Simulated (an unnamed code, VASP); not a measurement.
How long does HSE06 take for Hf9Se12S6?

The system is a slab of composition Hf9Se12S6. A run at the HSE06 level (27 atoms, 2×2×1 k mesh) took 74 s in the unnamed code, on one NVIDIA GB300 GPU and 8 threads of an Arm Neoverse V2.

Cell: 27 atoms, edges of 11.016, 11.015 and 18.000 Å, angles of 90°, 90° and 120°. Single point with forces, populations and analysis of states, run with the unnamed code. Settings: plane waves to 420 eV with PAW; a 2×2×1 k mesh; no spin polarisation. HSE06 took 74 s on one NVIDIA GB300 GPU and 8 threads of an Arm Neoverse V2. Result: gap 1.36 eV, largest force 0.167 eV/Å.

The cell is the same as above. Single point with forces and stress, run with VASP 6.6.1. Settings: plane waves to 400 eV with PAW (Hf_pv, S, Se); a 3×3×1 k mesh; no spin polarisation; PBEsol, with 1 MPI rank on an Intel Xeon (Emerald Rapids). Result: gap 0.62 eV, largest force 0.043 eV/Å.

The HSE06 run was launched with:
    dft run in.yaml --threads 8 --pin off --max-ram 118750MiB --runs-dir r --events-out ev --progress --plain --backend cuda --devices 0,

Each time is the wall time of a single run on a shared host, where other jobs can slow it. Other jobs may have used the GPU too. The times of the unnamed code are those of a development build of December 2026. Gaps lie between the cell's highest filled and lowest empty level on the k mesh. Results belong to these settings; their convergence is not shown here.
